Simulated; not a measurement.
# Nb3MoTe8: results and run times by method

The system is a crystal of composition Nb3MoTe8. A run at the r²SCAN level (12 atoms, 12×12×2 k mesh) took 7.9 min, on 4 threads of an Intel Xeon at 2.5 GHz (Skylake/Cascade Lake).

Cell: 12 atoms, space group P-6m2, edges of 3.656, 3.656 and 29.275 Å, angles of 90°, 90° and 120°, 28.23 Å³ per atom. Single points with forces, stress, bands on a path, DOS and populations, computed with an electronic-structure code. Settings: a 12×12×2 k mesh; no spin polarisation. Each one ran with 4 threads of an Intel Xeon at 2.5 GHz (Skylake/Cascade Lake).

| Method | Basis | Gap (eV) | Pressure (GPa) | Largest force (eV/Å) | Wall time | Notes |
| --- | --- | --- | --- | --- | --- | --- |
| PBE | PAW, 420 eV | none | 0.0 | 0.005 | 4.8 min |  |
| r²SCAN | PAW, 500 eV | none | −0.4 | 0.204 | 7.9 min | also fields on a grid |

No ratio is drawn from the two times, since the runs differ in settings.

The r²SCAN run was launched with `dft run input.yaml --threads 4 --pin off --max-ram 8192MiB --backend cpu --events-out ev --progress --plain --runs-dir out`.

Times are wall-clock times, each measured once on a shared host, where other jobs can slow it. The times of the program are those of a development build of December 2026. Results belong to these settings; their convergence is not shown here.
